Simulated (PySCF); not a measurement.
# DyH2OCl3 at 2 levels of theory: results, times and hardware

DyH2OCl3 has 7 atoms, and is taken here as neutral and with spin multiplicity 1. A run at the ωB97X level (111 basis functions) finished in 9.0 s in PySCF, on 2 threads of an Arm Neoverse V1, building on an earlier run. Every run below took under ten seconds.

Neighbour distances: Dy–Cl 2.48 to 2.49 Å, Dy–O 2.36 Å, O–H 0.97 Å. Single points with forces, computed with PySCF 2.14.0. Settings: Dy lcecp-1-SVP with ECP55, Cl def2-SVP, O def2-SVP, H def2-SVP (111 functions); density fitting; 9 f electrons in the core, outside the multiplicity; started from an earlier run. Hardware for each run: 2 threads of an Arm Neoverse V1.
- r²SCAN: 8.5 s; energy −1493.82371 hartree, HOMO–LUMO gap 5.73 eV, dipole 5.83 D
- ωB97X: 9.0 s; energy −1493.91184 hartree, HOMO–LUMO gap 11.21 eV, dipole 5.91 D

No ratio is drawn from the two times, because of a start from an earlier run.

The ωB97X run was launched with `OMP_NUM_THREADS=2 python run.py`.

Each time is the wall time of a single run on a host shared with other jobs, which makes it rough. Results belong to these settings; their convergence is not shown here.
